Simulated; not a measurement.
# What HF and r²SCAN cost for C3H2FSn

C3H2FSn (SMILES F[C]1=[C]2[CH2][Sn+]12) has 7 atoms, and is taken here with a charge of +1 and with spin multiplicity 1. A run at the r²SCAN-D4/def2-SVP level (92 basis functions) finished in 2.9 s, on 1 thread of an Arm Neoverse V1. Every run below took under ten seconds.

Neighbour distances: Sn–C 2.36 to 2.59 Å, C–F 1.28 Å, C–C 1.26 to 1.43 Å, C–H 1.10 Å. Single points, computed with an electronic-structure code. Each run used 1 thread of an Arm Neoverse V1.

| Method | Basis | Energy (hartree) | Wall time | Notes |
| --- | --- | --- | --- | --- |
| r²SCAN-D4 | def2-SVP (92 functions) | −429.10610 | 2.9 s | no search from other starts; core potential |
| HF | STO-3G (49 functions) | −6174.42497 | 0.72 s |  |

No cost ratio is given, since the runs differ in settings.

The r²SCAN-D4/def2-SVP run was launched with `dft run input.yaml --threads 1 --pin off --max-ram 2610MiB --events-out events.jsonl --progress --plain --runs-dir runs`.

Each time is the wall time of a single run on a shared host, where other jobs can slow it. The times of the program are those of a development build of December 2026. Unless noted, its times include a search for a lower state from other starts. Results belong to these settings; their convergence is not shown here.
